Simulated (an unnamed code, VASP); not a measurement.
How long does r²SCAN take for Rb2OsBr6?

The system is a crystal of composition Rb2OsBr6. A run at the r²SCAN level (9 atoms, 6×6×6 k mesh) took 32 min in VASP, with 1 MPI rank on an Intel Xeon 6975P-C (Granite Rapids).

Starting cell: 9 atoms, space group Fm-3m, edges of 7.387 Å, angles of 60°, 31.67 Å³ per atom. Relaxation of cell and atoms, computed with the unnamed code. Further output: DOS, Bader charges, populations and fields on a grid. Settings: plane waves to 420 eV with PAW; a 6×6×6 k mesh; no spin polarisation; started from an earlier run; PBE. Result: relaxed volume 33.90 Å³/atom, no gap.

Another cell: 9 atoms, space group Fm-3m, edges of 7.234 Å, angles of 60°, 29.74 Å³ per atom. Single point with forces and stress, run with VASP 6.6.1. Settings: plane waves to 660 eV with PAW (Br, Os, Rb_sv); a 6×6×6 k mesh; no spin polarisation. r²SCAN took 32 min with 1 MPI rank on an Intel Xeon 6975P-C (Granite Rapids). Result: no gap, pressure 3.2 GPa, largest force 0.810 eV/Å.

The forces show that the atoms are well away from equilibrium. The time of r²SCAN includes a first step with PBE, which took 9.5 min.

Each step of the r²SCAN run was launched with:
    mpirun -np 1 vasp_std > vasp.out

Each time is the wall time of a single run on a shared host, where other jobs can slow it. The unnamed code was a development build of December 2026. The results hold for the settings shown, and need not be converged.
